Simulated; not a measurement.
What PBE and CCSD(T) cost for MnCl3

MnCl3 has 4 atoms, and is taken here with a charge of +1 and with spin multiplicity 4, which need not be its ground state. A run at the CCSD(T)/def2-TZVP level (156 basis functions) took 2.8 min, on 4 threads of an Arm Neoverse V1, building on an earlier run.

Neighbour distances: Mn–Cl 2.14 to 2.15 Å. Single points, run with an electronic-structure code. Settings: def2-TZVP (156 functions); unrestricted; no search from other starts; started from an earlier run. Each run used 4 threads of an Arm Neoverse V1.

Method     Energy (hartree)  Correlation energy (hartree)  Wall time  Notes
PBE-D4     −2530.65230       –                             3.0 s
r²SCAN-D4  −2531.31809       –                             8.0 s
PBE0-D4    −2530.72460       –                             7.5 s
CCSD(T)    −2529.10389       −0.99613                      2.8 min    20 frozen orbitals

No ratio to PBE-D4 is drawn for r²SCAN-D4, PBE0-D4 or CCSD(T), because of different settings or a start from an earlier run. ⟨S²⟩ of the unrestricted determinant reaches 5.64, against 3.75 for a pure spin state. The T1 diagnostic reaches 0.059, so coupled cluster is less dependable here than usual.

The CCSD(T) run was launched with:
    dft run in.yaml --threads 4 --pin off --events-out ev --progress --plain --max-ram 3916MiB

Times are wall-clock times, each measured once on a shared host, where other jobs can slow it. The program was a development build of December 2026, and later builds may differ in speed. Results belong to these settings; their convergence is not shown here.
